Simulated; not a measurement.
# CH4AlOSi at 2 levels of theory: results, times and hardware

CH4AlOSi (SMILES C[Si][O][AlH]) has 8 atoms, and is taken here as neutral and with spin multiplicity 2. A run at the r²SCAN-D4/def2-SVP level (84 basis functions) needed 3.9 s, on 2 threads of an Arm Neoverse V1.

Neighbour distances include: Si–O 1.64 Å, Al–O 1.67 Å, Si–C 1.92 Å, Al–H 1.60 Å. Single points, run with an electronic-structure code. Settings: unrestricted. Each one ran with 2 threads of an Arm Neoverse V1.

| Method | Basis | Energy (hartree) | Wall time | Notes |
| --- | --- | --- | --- | --- |
| r²SCAN-D4 | def2-SVP (84 functions) | −647.28560 | 3.9 s | no search from other starts |
| HF | STO-3G (32 functions) | −638.15291 | 0.26 s |  |

No cost ratio is given, since the runs differ in settings.

The r²SCAN-D4/def2-SVP run was launched with `dft run input.yaml --threads 2 --pin off --max-ram 4350MiB --events-out events.jsonl --progress --plain --runs-dir runs`.

Each time is the wall time of a single run on a host shared with other jobs, which makes it rough. The program was a development build of December 2026, and later builds may differ in speed. Unless noted, its times include a search for a lower state from other starts. The results hold for the settings shown, and need not be converged.
